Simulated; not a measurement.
# How long does CCSD(T) take for C4H3F3S?

C4H3F3S (SMILES FC1=CSC(F)C1F) has 11 atoms, and is taken here as neutral and with spin multiplicity 1. A run at the CCSD(T)/def2-SVP level (131 basis functions) took 24 s, on 4 threads of an Arm Neoverse V1. Every run below took under a minute.

Neighbour distances: C–S 1.77 to 1.85 Å, C–F 1.34 to 1.39 Å, C–C 1.35 to 1.54 Å, C–H 1.10 to 1.11 Å. Single points, computed with an electronic-structure code. Each one ran with 4 threads of an Arm Neoverse V1.
- MP2 (def2-TZVPP, 301 functions; 12 frozen orbitals): 8.1 s; energy −850.76008 hartree, correlation energy −1.54587 hartree
- CCSD(T) (def2-SVP, 131 functions; 12 frozen orbitals): 24 s; energy −849.80263 hartree, correlation energy −1.28077 hartree

No cost ratio is given, since the runs differ in settings.

Another geometry was used too. Neighbour distances: C–S 1.74 to 1.84 Å, C–F 1.34 to 1.38 Å, C–C 1.33 to 1.53 Å, C–H 1.07 to 1.10 Å. Single point, run with an electronic-structure code. Settings: def2-SVP (131 functions); no search from other starts. r²SCAN-D4 took 1.8 s on 4 threads of an Arm Neoverse V1. Result: energy −851.19316 hartree.

The CCSD(T)/def2-SVP run was launched with `dft run input.yaml --threads 4 --pin off --max-ram 7830MiB --events-out events.jsonl --progress --plain --runs-dir runs`.

Each time is the wall time of a single run on a host shared with other jobs, which makes it rough. The times of the program are those of a development build of December 2026. Unless noted, its times include a search for a lower state from other starts. The results hold for the settings shown, and need not be converged.
